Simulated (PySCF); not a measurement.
# C6H13N at 2 levels of theory: results, times and hardware

C6H13N (SMILES C=CCC(C)(C)N) has 20 atoms, and is taken here as neutral and with spin multiplicity 1. A TDDFT calculation at the PBE0/def2-SVPD level (244 basis functions) took 41 s in PySCF, on 1 thread of an Arm Neoverse V2.

Neighbour distances: C–N 1.46 Å, C–C 1.32 to 1.54 Å, N–H 1.01 Å, C–H 1.08 to 1.09 Å. TDDFT calculations with polarisability and fields on a grid, computed with PySCF 2.14.0 (with in-house routines). Settings: density fitting. Each run used 1 thread of an Arm Neoverse V2.

| Method | Basis | Lowest singlet excitation (eV) | HOMO–LUMO gap (eV) | Wall time | Notes |
| --- | --- | --- | --- | --- | --- |
| BP86 | pcSseg-0 (89 functions) | 4.26 | 4.24 | 23 s | 6 singlets and 5 triplets |
| PBE0 | def2-SVPD (244 functions) | 6.18 | 7.14 | 41 s | 6 singlets and 2 triplets |

No ratio is drawn from the two times, since the runs differ in settings.

Each time is the wall time of a single run on a shared host, where other jobs can slow it. Results belong to these settings; their convergence is not shown here.
